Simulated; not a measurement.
# B32As32O at 2 levels of theory: results, times and hardware

The system is a supercell of composition B32As32O. A run at the HSE06 level (65 atoms, 1×1×1 shifted k mesh) took 16 s, on one NVIDIA GB200 GPU and 8 threads of an Arm Neoverse V2. Every run below took under a minute.

Cell: 65 atoms, edges of 9.536 Å, angles of 90°, 13.34 Å³ per atom. Single point with forces, populations and analysis of states, computed with an electronic-structure code. Settings: plane waves to 420 eV with PAW; a 1×1×1 shifted k mesh; no spin polarisation; symmetry off. HSE06 took 16 s on one NVIDIA GB200 GPU and 8 threads of an Arm Neoverse V2. Result: gap 2.48 eV, largest force 0.625 eV/Å.

The forces show that the atoms are well away from equilibrium.

Starting cell: 65 atoms, edges of 9.536 Å, angles of 90°, 13.34 Å³ per atom. Its atoms' positions may differ from those above. Relaxation of the atoms, computed with an electronic-structure code. Further output: populations. Settings: plane waves to 420 eV with PAW; a 1×1×1 shifted k mesh; no spin polarisation; symmetry off. PBEsol took 15 s on one NVIDIA GB200 GPU and 8 threads of an Arm Neoverse V2. Result: gap 1.64 eV.

The HSE06 run was launched with `dft run in.yaml --threads 8 --pin off --max-ram 118750MiB --runs-dir r --events-out ev --progress --plain --backend cuda --devices 0, --max-vram 170GiB`.

Each time is the wall time of a single run on a shared host, where other jobs can slow it. Other jobs may have used the GPU too. The times of the program are those of a development build of December 2026. Gaps lie between the cell's highest filled and lowest empty level on the k mesh. The results hold for the settings shown, and need not be converged.
